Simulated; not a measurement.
# AlBSiH5F: results and run times by method

AlBSiH5F has 9 atoms, and is taken here as neutral and with spin multiplicity 1. A run at the CCSD(T)/def2-SVP level (89 basis functions) needed 3.3 s, on 1 thread of an Intel Xeon 6975P-C (Granite Rapids). Every run below took under ten seconds.

Neighbour distances include: Al–Si 2.76 Å, Al–F 1.66 Å, B–Si 1.87 Å, Al–B 2.21 Å. Single points, run with an electronic-structure code. Each one ran with 1 thread of an Intel Xeon 6975P-C (Granite Rapids).

| Method | Basis | Energy (hartree) | Correlation energy (hartree) | HOMO–LUMO gap (eV) | Dipole (D) | Wall time | Notes |
| --- | --- | --- | --- | --- | --- | --- | --- |
| PBE0 | def2-TZVPD (208 functions) | −659.35179 | – | 4.74 | 1.96 | 6.3 s | also forces |
| MP2 | def2-TZVPP (216 functions) | −658.55362 | −0.57648 | – | – | 4.5 s | 12 frozen orbitals |
| CCSD(T) | def2-SVP (89 functions) | −658.14458 | −0.51236 | – | – | 3.3 s | 12 frozen orbitals |

No ratio to PBE0/def2-TZVPD is drawn for MP2/def2-TZVPP or CCSD(T)/def2-SVP, since the runs differ in settings.

Another geometry was used too. Neighbour distances include: Al–Si 2.73 Å, Al–F 1.67 Å, B–Si 1.91 Å, Al–B 2.11 Å. Single point, run with an electronic-structure code. Settings: def2-SVP (89 functions); no search from other starts. r²SCAN-D4 took 2.0 s on 1 thread of an Intel Xeon 6975P-C (Granite Rapids). Result: energy −659.25433 hartree, HOMO–LUMO gap 2.79 eV.

The CCSD(T)/def2-SVP run was launched with `dft run input.yaml --threads 1 --pin off --max-ram 2610MiB --events-out events.jsonl --progress --plain --runs-dir runs`.

Each time is the wall time of a single run on a shared host, where other jobs can slow it. The program was a development build of December 2026, and later builds may differ in speed. Unless noted, its times include a search for a lower state from other starts. Results belong to these settings; their convergence is not shown here.
